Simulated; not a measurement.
What PBE and PBE0 cost for C46H42O12S6Si2

C46H42O12S6Si2 has 108 atoms, and is taken here with a charge of −1 and with spin multiplicity 2. A run at the PBE0-D4/def2-SVP level (1166 basis functions) finished in 23 s, on one NVIDIA H100 GPU and 11 threads of an AMD EPYC 7R13 (Zen 3).

Neighbour distances include: C–S 1.75 to 1.76 Å, Si–C 1.84 to 1.88 Å, C–O 1.35 to 1.43 Å, C–C 1.23 to 1.52 Å. Single points, computed with an electronic-structure code. Settings: def2-SVP (1166 functions); unrestricted; no search from other starts; density fitting. Each run used one NVIDIA H100 GPU and 11 threads of an AMD EPYC 7R13 (Zen 3).

Method   Energy (hartree)  Wall time  Notes
PBE-D4   −5641.74092       10 s       started from an earlier run
PBE0-D4  −5642.09786       23 s

No ratio is drawn from the two times, since the runs differ in settings. The highest filled level lies above zero in at least one run, where the extra charge is then held only by the finite basis.

The PBE0-D4 run was launched with:
    dft run in.yaml --threads 11 --pin off --events-out ev --progress --plain --max-ram 174080MiB --backend cuda --devices 0, --max-vram 75GiB

Each time is the wall time of a single run on a host shared with other jobs, which makes it rough. The times of the program are those of a development build of December 2026. The results hold for the settings shown, and need not be converged.
